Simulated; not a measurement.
# How long does CCSD(T) take for GaNH2O?

GaNH2O (SMILES [NH2+]1[O+]=[Ga-2]1) has 5 atoms, and is taken here as neutral and with spin multiplicity 1. A run at the CCSD(T)/def2-TZVPP level (138 basis functions) needed 39 s, on 1 thread of an AMD EPYC (Zen 3). Every run below took under a minute.

Neighbour distances: Ga–O 1.91 Å, Ga–N 2.31 Å, N–O 1.46 Å, N–H 1.02 Å. Single points, computed with an electronic-structure code. Each one ran with 1 thread of an AMD EPYC (Zen 3).

| Method | Basis | Energy (hartree) | Wall time | Notes |
| --- | --- | --- | --- | --- |
| r²SCAN-D4 | def2-SVP (70 functions) | −2055.57651 | 2.8 s | no search from other starts |
| HF | STO-3G (30 functions) | −2029.54969 | 1.4 s |  |

No ratio is drawn from the two times, since the runs differ in settings.

Another geometry was used too. Neighbour distances: Ga–O 1.91 Å, Ga–N 2.31 Å, N–O 1.45 Å, N–H 1.02 Å. Single point, computed with an electronic-structure code. Settings: def2-TZVPP (138 functions). CCSD(T) (11 frozen orbitals) took 39 s on 1 thread of an AMD EPYC (Zen 3). Result: energy −2054.43753 hartree, correlation energy −0.69351 hartree.

The CCSD(T)/def2-TZVPP run was launched with `dft run input.yaml --threads 1 --pin off --max-ram 2610MiB --events-out events.jsonl --progress --plain --runs-dir runs`.

Each time is the wall time of a single run on a shared host, where other jobs can slow it. The program was a development build of December 2026, and later builds may differ in speed. Unless noted, its times include a search for a lower state from other starts. The results hold for the settings shown, and need not be converged.
